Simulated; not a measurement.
# The cost of calculations on MgSn23O48

The system is a supercell of composition MgSn23O48 with a charge of −2 per cell. A run at the HSE06 level (72 atoms, 1×1×1 k mesh) took 28 s, on one NVIDIA H100 GPU and 4 threads of an AMD EPYC 7R13 (Zen 3). Every run below took under a minute.

Cell: 72 atoms, edges of 9.538, 9.538 and 9.636 Å, angles of 90°, 12.18 Å³ per atom. Single points with forces, populations and analysis of states, computed with an electronic-structure code. Settings: no spin polarisation. Each one ran with one NVIDIA H100 GPU and 4 threads of an AMD EPYC 7R13 (Zen 3).
- PBE (plane waves to 420 eV with PAW; 1×1×1 shifted mesh; symmetry off): 3.6 s; gap 2.15 eV, largest force 0.215 eV/Å
- PBEsol (plane waves to 420 eV with PAW; 1×1×1 mesh): 3.3 s; gap 0.90 eV, largest force 0.038 eV/Å
- r²SCAN (plane waves to 500 eV with PAW; 1×1×1 shifted mesh; symmetry off): 5.8 s; gap 2.73 eV, largest force 0.185 eV/Å
- HSE06 (plane waves to 420 eV with PAW; 1×1×1 mesh): 28 s; gap 2.70 eV, largest force 0.396 eV/Å

No ratio to PBE is drawn for r²SCAN or HSE06, since the runs differ in settings. The gap is 1.80 eV wider with HSE06 than with PBEsol.

Starting cell: 72 atoms, edges of 9.538, 9.538 and 9.636 Å, angles of 90°, 12.18 Å³ per atom. Its atoms' positions may differ from those above. Relaxation of the atoms, run with an electronic-structure code. Further output: populations and analysis of states. Settings: plane waves to 420 eV with PAW; a 1×1×1 shifted k mesh; no spin polarisation; symmetry off. HSE06 took 24 s on one NVIDIA GB200 GPU and 8 threads of an Arm Neoverse V2. Result: gap 3.87 eV.

The HSE06 (single point) run was launched with `dft run in.yaml --threads 4 --pin off --max-ram 42750MiB --runs-dir r --events-out ev --progress --plain --backend cuda --devices 0, --max-vram 37GiB`.

Each time is the wall time of a single run on a shared host, where other jobs can slow it. Other jobs may have used the GPU too. The program was a development build of December 2026, and later builds may differ in speed. Gaps lie between the cell's highest filled and lowest empty level on the k mesh. Results belong to these settings; their convergence is not shown here.
